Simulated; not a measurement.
# C2H8BNSi at 8 levels of theory: results, times and hardware

C2H8BNSi (SMILES C=NB(C)[SiH3]) has 13 atoms, and is taken here as neutral and with spin multiplicity 1. A run at the CCSD(T)/def2-TZVPP level (278 basis functions) took 2.2 min, on 4 threads of an Intel Xeon Platinum 8175M (Skylake). Every run below took under five minutes.

Neighbour distances include: B–Si 2.03 Å, C–N 1.24 Å, B–N 1.35 Å, B–C 1.58 Å. Single points, run with an electronic-structure code. Hardware for each run: 4 threads of an Intel Xeon Platinum 8175M (Skylake).

| Method | Basis | Energy (hartree) | Correlation energy (hartree) | HOMO–LUMO gap (eV) | Dipole (D) | Wall time | Notes |
| --- | --- | --- | --- | --- | --- | --- | --- |
| PBE-D4 | def2-TZVPP (278 functions) | −449.82807 | – | 4.44 | 2.11 | 4.0 s | also forces |
| r²SCAN-D4 | def2-TZVPP (278 functions) | −450.06763 | – | 4.86 | 2.13 | 6.5 s | also forces |
| B3LYP-D4 | def2-TZVPP (278 functions) | −450.24434 | – | 6.13 | 2.21 | 6.5 s | also forces |
| PBE0-D4 | def2-TZVPP (278 functions) | −449.87483 | – | 6.54 | – | 4.0 s |  |
| ωB97X-V | def2-TZVPP (278 functions) | −450.09608 | – | 11.01 | – | 9.5 s |  |
| B2PLYP | def2-TZVPP (278 functions) | −449.92271 | – | – | – | 7.5 s | 9 frozen orbitals |
| MP2 | def2-QZVPP (538 functions) | −449.36316 | −0.81646 | – | – | 37 s | 9 frozen orbitals |
| CCSD(T) | def2-TZVPP (278 functions) | −449.38717 | −0.85671 | – | – | 2.2 min | 9 frozen orbitals |

With matching settings and hardware, r²SCAN-D4/def2-TZVPP took about 1.6 times as long as PBE-D4/def2-TZVPP, and B3LYP-D4/def2-TZVPP about 1.6 times. No ratio to PBE-D4/def2-TZVPP is drawn for the other higher levels, since the runs differ in settings.

The CCSD(T)/def2-TZVPP run was launched with `dft run in.yaml --threads 4 --pin off --events-out ev --progress --plain --max-ram 10444MiB`.

Times are wall-clock times, each measured once on a host shared with other jobs, which makes it rough. The times of the program are those of a development build of December 2026. Unless noted, its times include a search for a lower state from other starts. The results hold for the settings shown, and need not be converged.
